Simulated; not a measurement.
C6H4BF at 3 levels of theory: results, times and hardware

C6H4BF (SMILES C#CC1=CB(F)C=C1) has 12 atoms, and is taken here as neutral and with spin multiplicity 1. A run at the CCSD(T)/def2-SVP level (132 basis functions) needed 63 s, on 2 threads of an Intel Xeon at 2.5 GHz (Skylake/Cascade Lake). Every run below took under five minutes.

Neighbour distances: B–F 1.32 Å, C–C 1.21 to 1.52 Å, B–C 1.57 to 1.58 Å, C–H 1.07 to 1.09 Å. Single points, run with an electronic-structure code. Hardware for each run: 2 threads of an Intel Xeon at 2.5 GHz (Skylake/Cascade Lake).

Method   Basis                       Energy (hartree)  Correlation energy (hartree)  Wall time  Notes
MP2      def2-TZVPP (304 functions)  −355.00375        −1.24891                      35 s       8 frozen orbitals
CCSD(T)  def2-SVP (132 functions)    −354.45126        −1.10105                      63 s       8 frozen orbitals

No ratio is drawn from the two times, since the runs differ in settings.

Another geometry was used too. Neighbour distances: B–F 1.31 Å, C–C 1.20 to 1.50 Å, B–C 1.57 to 1.58 Å, C–H 1.05 to 1.08 Å. Single point, run with an electronic-structure code. Settings: def2-SVP (132 functions); no search from other starts. r²SCAN-D4 took 5.4 s on 2 threads of an Intel Xeon at 2.5 GHz (Skylake/Cascade Lake). Result: energy −355.21923 hartree, HOMO–LUMO gap 2.17 eV.

The CCSD(T)/def2-SVP run was launched with:
    dft run input.yaml --threads 2 --pin off --max-ram 5220MiB --events-out events.jsonl --progress --plain --runs-dir runs

Times are wall-clock times, each measured once on a shared host, where other jobs can slow it. The times of the program are those of a development build of December 2026. Unless noted, its times include a search for a lower state from other starts. Results belong to these settings; their convergence is not shown here.
